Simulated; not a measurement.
# NiH4O2I2 at 11 levels of theory: results, times and hardware

NiH4O2I2 has 9 atoms, and is taken here as neutral and with spin multiplicity 3, which need not be its ground state. A run at the CCSD(T)/def2-SVP level (131 basis functions) finished in 3.7 min, on 4 threads of an Intel Xeon Platinum 8488C (Sapphire Rapids), building on an earlier run.

Neighbour distances: Ni–I 2.54 Å, Ni–O 2.04 Å, O–H 0.98 Å. Single points, computed with an electronic-structure code. Settings: unrestricted; no search from other starts. Hardware for each run: 4 threads of an Intel Xeon Platinum 8488C (Sapphire Rapids).

| Method | Basis | Energy (hartree) | Correlation energy (hartree) | Dipole (D) | Wall time | Notes |
| --- | --- | --- | --- | --- | --- | --- |
| BLYP-D4 | def2-TZVP (231 functions) | −2256.78716 | – | – | 7.0 s | core potential; started from an earlier run |
| PBE-D4 | STO-3G (86 functions) | −15346.12892 | – | 0.53 | 4.9 s | also forces |
| B97M-V | def2-TZVP (231 functions) | −2256.42335 | – | – | 50 s | core potential; started from an earlier run |
| r²SCAN-D4 | def2-TZVP (231 functions) | −2256.97817 | – | – | 29 s | core potential; started from an earlier run |
| HF | def2-TZVP (231 functions) | −2252.47027 | – | – | 33 s | core potential; started from an earlier run |
| HSE06-D4 | def2-TZVP (231 functions) | −2256.43846 | – | – | 40 s | core potential; started from an earlier run |
| LC-ωPBE | def2-TZVP (231 functions) | −2256.59985 | – | – | 25 s | core potential; started from an earlier run |
| PBE0-D4 | def2-TZVP (231 functions) | −2256.45312 | – | 1.25 | 41 s | core potential; started from an earlier run; also forces |
| MP2 | def2-TZVP (231 functions) | −2254.51002 | −2.03972 | – | 18 s | 15 frozen orbitals; core potential; started from an earlier run |
| RPA@PBE | def2-TZVP (231 functions) | −2255.10932 | −2.84302 | – | 21 s | 15 frozen orbitals; core potential; started from an earlier run |
| CCSD(T) | def2-SVP (131 functions) | −2253.07895 | −1.01117 | – | 3.7 min | 15 frozen orbitals; core potential; started from an earlier run |

No ratio to PBE-D4/STO-3G is drawn for the higher levels, since the runs differ in settings. ⟨S²⟩ of the unrestricted determinant reaches 2.92, against 2.00 for a pure spin state.

The CCSD(T)/def2-SVP run was launched with `dft run in.yaml --threads 4 --pin off --events-out ev --progress --plain --max-ram 8704MiB`.

Each time is the wall time of a single run on a host shared with other jobs, which makes it rough. The times of the program are those of a development build of December 2026. Results belong to these settings; their convergence is not shown here.
